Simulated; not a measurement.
The cost of calculations on Li2Si

The system is a crystal of composition Li2Si. A relaxation of cell and atoms at the r²SCAN level (6 atoms, 6×6×2 k mesh) needed 42 s, on 1 thread of an Arm Neoverse V2. Every run below took under a minute.

Starting cell: 6 atoms, space group P6_3/mmc, edges of 3.067, 3.067 and 11.928 Å, angles of 90°, 90° and 120°, 16.19 Å³ per atom. Relaxations of cell and atoms, run with an electronic-structure code. Settings: a 6×6×2 k mesh; no spin polarisation. Each one ran with 1 thread of an Arm Neoverse V2.

Method  Basis        Relaxed volume (Å³/atom)  Gap (eV)  Wall time
PBE     PAW, 420 eV  15.32                     none      9.9 s
r²SCAN  PAW, 500 eV  15.37                     none      42 s

No cost ratio is given, since the runs differ in settings.

The r²SCAN run was launched with:
    dft run input.yaml --threads 1 --pin off --max-ram 3072MiB --backend cpu --events-out ev --progress --plain --runs-dir out

Times are wall-clock times, each measured once on a shared host, where other jobs can slow it. The times of the program are those of a development build of December 2026. Results belong to these settings; their convergence is not shown here.
